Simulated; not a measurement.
# What PBE and CCSD(T) cost for C2H9GaNOSi

C2H9GaNOSi has 15 atoms, and is taken here as neutral and with spin multiplicity 2. A run at the CCSD(T)/def2-TZVPP level (340 basis functions) needed 51 s, on one NVIDIA H100 GPU and 2 threads of an AMD EPYC 7R13 (Zen 3). Every run below took under a minute.

Neighbour distances include: Ga–O 1.80 Å, Ga–N 1.83 Å, Si–O 1.65 Å, C–N 1.44 Å. Single points, computed with an electronic-structure code. Settings: unrestricted. Each one ran with one NVIDIA H100 GPU and 2 threads of an AMD EPYC 7R13 (Zen 3).

| Method | Basis | Energy (hartree) | Correlation energy (hartree) | Wall time | Notes |
| --- | --- | --- | --- | --- | --- |
| PBE | def2-TZVP (263 functions) | −2425.37120 | – | 5.5 s |  |
| r²SCAN | def2-TZVP (263 functions) | −2425.92590 | – | 6.5 s |  |
| B3LYP | def2-TZVP (263 functions) | −2426.16045 | – | 7.0 s |  |
| PBE0 | def2-TZVP (263 functions) | −2425.45672 | – | 7.0 s |  |
| ωB97M-V | def2-TZVP (263 functions) | −2425.85585 | – | 13 s |  |
| B2PLYP | def2-TZVP (263 functions) | −2425.37121 | – | 9.5 s | 23 frozen orbitals |
| MP2 | def2-QZVPP (657 functions) | −2423.73423 | −1.05446 | 15 s | 23 frozen orbitals |
| CCSD(T) | def2-TZVPP (340 functions) | −2423.69665 | −1.07700 | 51 s | 23 frozen orbitals |

No ratio to PBE/def2-TZVP is drawn for the higher levels, because of different settings or searches for a lower state.

The CCSD(T)/def2-TZVPP run was launched with `dft run in.yaml --threads 2 --pin off --events-out ev --progress --plain --max-ram 34560MiB --backend cuda --devices 0, --max-vram 37GiB`.

Each time is the wall time of a single run on a shared host, where other jobs can slow it. Other jobs may have used the GPU too. The times of the program are those of a development build of December 2026. Unless noted, its times include a search for a lower state from other starts. The results hold for the settings shown, and need not be converged.
